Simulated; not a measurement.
# The cost of calculations on SiH2F2

SiH2F2 has 5 atoms, and is taken here as neutral and with spin multiplicity 1. A run at the CCSD(T)/def2-TZVPP level (132 basis functions) finished in 7.0 s, on 2 threads of an Intel Xeon Platinum 8375C (Ice Lake).

Neighbour distances: Si–F 1.60 Å, H–H 0.75 Å. No bond of normal length joins SiF2 and H2, which come within 3.23 Å. Single points, computed with an electronic-structure code. Each run used 2 threads of an Intel Xeon Platinum 8375C (Ice Lake).

| Method | Basis | Energy (hartree) | Correlation energy (hartree) | HOMO–LUMO gap (eV) | Wall time | Notes |
| --- | --- | --- | --- | --- | --- | --- |
| BLYP-D4 | def2-TZVPP (132 functions) | −490.54560 | – | – | 0.70 s |  |
| PBE-D4 | def2-TZVPP (132 functions) | −490.20872 | – | – | 0.70 s |  |
| B97M-V | def2-TZVPP (132 functions) | −490.40049 | – | – | 3.0 s |  |
| r²SCAN-D4 | def2-TZVPP (132 functions) | −490.43594 | – | – | 1.4 s |  |
| HF | STO-3G (21 functions) | −482.80021 | – | – | 0.10 s |  |
| B3LYP-D4 | def2-TZVPP (132 functions) | −490.58026 | – | – | 0.90 s |  |
| PBE0-D4 | def2-TZVPP (132 functions) | −490.23107 | – | 6.20 | 0.85 s |  |
| ωB97M-V | def2-TZVPP (132 functions) | −490.48186 | – | – | 2.6 s |  |
| PBE-QIDH | def2-TZVPP (132 functions) | −490.12234 | – | – | 1.8 s | 7 frozen orbitals |
| MP2 | def2-QZVPP (244 functions) | −489.85183 | −0.68812 | – | 4.0 s | 7 frozen orbitals |
| RPA@PBE | def2-TZVPP (132 functions) | −490.08811 | −0.98657 | – | 1.4 s | 7 frozen orbitals |
| CCSD(T) | def2-TZVPP (132 functions) | −489.80843 | −0.66460 | – | 7.0 s | 7 frozen orbitals |

On like hardware and at like settings, PBE-QIDH/def2-TZVPP took about 0.59 times as long as B97M-V/def2-TZVPP, RPA@PBE/def2-TZVPP about 0.49 times and CCSD(T)/def2-TZVPP about 2.4 times. A ratio under one can come from fewer iterations or a quieter host. No ratio to B97M-V/def2-TZVPP is drawn for B3LYP-D4/def2-TZVPP, PBE0-D4/def2-TZVPP or MP2/def2-QZVPP, because of different settings or a very short run.

The CCSD(T)/def2-TZVPP run was launched with `dft run in.yaml --threads 2 --pin off --events-out ev --progress --plain --max-ram 4352MiB`.

Each time is the wall time of a single run on a shared host, where other jobs can slow it. The times of the program are those of a development build of December 2026. Unless noted, its times include a search for a lower state from other starts. Results belong to these settings; their convergence is not shown here.
